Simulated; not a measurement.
How long does r²SCAN take for Cr2Al3?

The system is a crystal of composition Cr2Al3. A run at the r²SCAN level (10 atoms, 12×12×2 k mesh) needed 7.1 min, on 1 thread of an Intel Xeon at 2.7 GHz. Every run below took under ten minutes.

Cell: 10 atoms, space group P6_3/mmc, edges of 2.746, 2.746 and 22.042 Å, angles of 90°, 90° and 120°, 14.39 Å³ per atom. Single points with forces, stress and populations, run with an electronic-structure code. Settings: a 12×12×2 k mesh; spin-polarised. Each run used 1 thread of an Intel Xeon at 2.7 GHz.

Method  Basis        Gap (eV)  Pressure (GPa)  Largest force (eV/Å)  Net moment (μB)  Wall time  Notes
PBE     PAW, 420 eV  none      0.0             0.002                 3.31             4.5 min    also bands on a path, DOS, Bader charges and fields on a grid
r²SCAN  PAW, 500 eV  none      6.9             0.287                 10.36            7.1 min

No cost ratio is given, since the runs differ in settings.

The r²SCAN run was launched with:
    dft run input.yaml --threads 1 --pin off --max-ram 2560MiB --backend cpu --events-out ev --progress --plain --runs-dir out

Times are wall-clock times, each measured once on a host shared with other jobs, which makes it rough. The times of the program are those of a development build of December 2026. With spin, its times can include a search for a lower state. Some runs may not have reached the lowest state. The results hold for the settings shown, and need not be converged.
